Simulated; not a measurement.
# What PBEsol and HSE06 cost for Ga47SnN48H

The system is a supercell of composition Ga47SnN48H with a charge of +1 per cell. A run at the HSE06 level (97 atoms, 1×1×1 shifted k mesh) finished in 71 s, on one NVIDIA GB200 GPU and 8 threads of an Arm Neoverse V2.

Cell: 97 atoms, edges of 9.548, 11.025 and 10.371 Å, angles of 90°, 11.26 Å³ per atom. Single point with forces, populations and analysis of states, computed with an electronic-structure code. Settings: plane waves to 420 eV with PAW; a 1×1×1 shifted k mesh; spin-polarised; symmetry off. HSE06 took 71 s on one NVIDIA GB200 GPU and 8 threads of an Arm Neoverse V2. Result: gap 2.63 eV, largest force 0.268 eV/Å, net moment 1.00 μB.

Starting cell: 97 atoms, edges of 9.548, 11.025 and 10.371 Å, angles of 90°, 11.26 Å³ per atom. Its atoms' positions may differ from those above. Relaxation of the atoms, run with an electronic-structure code. Further output: populations. Settings: plane waves to 420 eV with PAW; a 1×1×1 shifted k mesh; spin-polarised; symmetry off. PBEsol took 7.3 s on one NVIDIA GB200 GPU and 8 threads of an Arm Neoverse V2. Result: gap 1.15 eV, net moment 1.00 μB.

The HSE06 run was launched with `dft run in.yaml --threads 8 --pin off --max-ram 118750MiB --runs-dir r --events-out ev --progress --plain --backend cuda --devices 0, --max-vram 170GiB`.

Times are wall-clock times, each measured once on a shared host, where other jobs can slow it. Other jobs may have used the GPU too. The program was a development build of December 2026, and later builds may differ in speed. With spin, its times can include a search for a lower state. Gaps lie between the cell's highest filled and lowest empty level on the k mesh. Results belong to these settings; their convergence is not shown here.
